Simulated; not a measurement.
# What PBEsol and ωB97X-V cost for CH5BOSi

CH5BOSi (SMILES B[SiH]1CO1) has 9 atoms, and is taken here as neutral and with spin multiplicity 3, which need not be its ground state. A run at the ωB97X-V/def2-TZVPP level (205 basis functions) finished in 1.9 min, on 2 threads of an Arm Neoverse V2. Every run below took under five minutes.

Neighbour distances include: Si–O 1.68 Å, Si–C 1.84 Å, B–Si 1.97 Å, C–O 1.44 Å. Single point with forces, computed with an electronic-structure code. Settings: aug-cc-pVTZ (303 functions); restricted open-shell; density fitting. PBEsol took 24 s on 2 threads of an Arm Neoverse V2. Result: energy −429.15671 hartree, dipole 2.82 D.

Another geometry was used too. Neighbour distances include: Si–O 1.72 Å, Si–C 1.86 Å, B–Si 2.09 Å, C–O 1.49 Å. The geometry need not be a minimum. Single point with forces, run with an electronic-structure code. Settings: def2-TZVPP (205 functions); restricted open-shell. ωB97X-V took 1.9 min on 2 threads of an Arm Neoverse V2. Result: energy −430.35937 hartree, dipole 3.27 D.

The ωB97X-V/def2-TZVPP run was launched with `dft run in.yaml --threads 2 --pin off --events-out ev --progress --plain --max-ram 4352MiB`.

Each time is the wall time of a single run on a shared host, where other jobs can slow it. The times of the program are those of a development build of December 2026. Unless noted, its times include a search for a lower state from other starts. The results hold for the settings shown, and need not be converged.
